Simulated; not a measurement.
# ZnSn7O15: results and run times by method

The system is a supercell of composition ZnSn7O15 with a charge of −1 per cell. A run at the HSE06 level (23 atoms, 1×1×1 shifted k mesh) needed 19 s, on 8 threads of an Intel Xeon 6975P-C (Granite Rapids), building on an earlier run. Every run below took under a minute.

Cell: 23 atoms, edges of 6.827, 6.827 and 6.476 Å, angles of 90°, 13.12 Å³ per atom. Single points with forces, run with an electronic-structure code. Settings: a 1×1×1 shifted k mesh; spin-polarised; total moment held. Hardware for each run: 8 threads of an Intel Xeon 6975P-C (Granite Rapids).
- PBE (plane waves to 550 eV with PAW (an earlier set)): 2.0 s; gap 0.47 eV, largest force 0.008 eV/Å, net moment 1.00 μB
- r²SCAN (plane waves to 500 eV with PAW (an earlier set)): 3.0 s; gap 0.84 eV, largest force 0.226 eV/Å, net moment 1.00 μB
- HSE06 (plane waves to 420 eV with PAW (an earlier set); started from an earlier run; also populations, field gradients and analysis of states): 19 s; gap 1.49 eV, largest force 0.467 eV/Å, net moment 1.00 μB

No ratio to PBE is drawn for r²SCAN or HSE06, since the runs differ in settings. At one k point in this cell, the results of HSE06 may be off.

The HSE06 run was launched with `dft run input.yaml --threads 8 --pin off --max-ram 18841MiB --backend cpu --events-out ev --progress --plain --runs-dir out`.

Times are wall-clock times, each measured once on a host shared with other jobs, which makes it rough. The program was a development build of December 2026, and later builds may differ in speed. With spin, its times can include a search for a lower state. Gaps lie between the cell's highest filled and lowest empty level on the k mesh. The 1×1×1 mesh is coarse, and a denser one would cost more. Results belong to these settings; their convergence is not shown here.
